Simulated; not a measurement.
# What PBE and RPA@PBE cost for CoHO2

CoHO2 has 4 atoms, and is taken here with a charge of +1 and with spin multiplicity 2. A run at the RPA@PBE/def2-SVP level (64 basis functions) needed 28 s, on 1 thread of an AMD EPYC 7R13 (Zen 3).

Neighbour distances: Co–O 1.60 to 1.71 Å, Co–H 1.46 Å. Single points, run with an electronic-structure code. Settings: def2-SVP (64 functions); unrestricted. Each one ran with 1 thread of an AMD EPYC 7R13 (Zen 3).

| Method | Energy (hartree) | Correlation energy (hartree) | Wall time | Notes |
| --- | --- | --- | --- | --- |
| PBE | −1532.65279 | – | 24 s |  |
| r²SCAN | −1532.93123 | – | 62 s | also forces |
| HF | −1530.85123 | – | 35 s |  |
| B3LYP | −1533.01654 | – | 57 s |  |
| PBE0 | −1532.57516 | – | 77 s | also forces |
| ωB97M-V | −1532.82885 | – | 3.9 min | also forces |
| PBE-QIDH | −1532.16546 | – | 1.8 min | 11 frozen orbitals |
| RPA@PBE | −1531.68920 | −1.20886 | 28 s | 11 frozen orbitals |

No ratio to PBE is drawn for the higher levels, because of different settings or searches for a lower state. ⟨S²⟩ of the unrestricted determinant reaches 3.34, against 0.75 for a pure spin state.

The RPA@PBE run was launched with `dft run in.yaml --threads 1 --pin off --events-out ev --progress --plain --max-ram 4096MiB --backend cpu`.

Each time is the wall time of a single run on a shared host, where other jobs can slow it. The times of the program are those of a development build of December 2026. Unless noted, its times include a search for a lower state from other starts. Results belong to these settings; their convergence is not shown here.
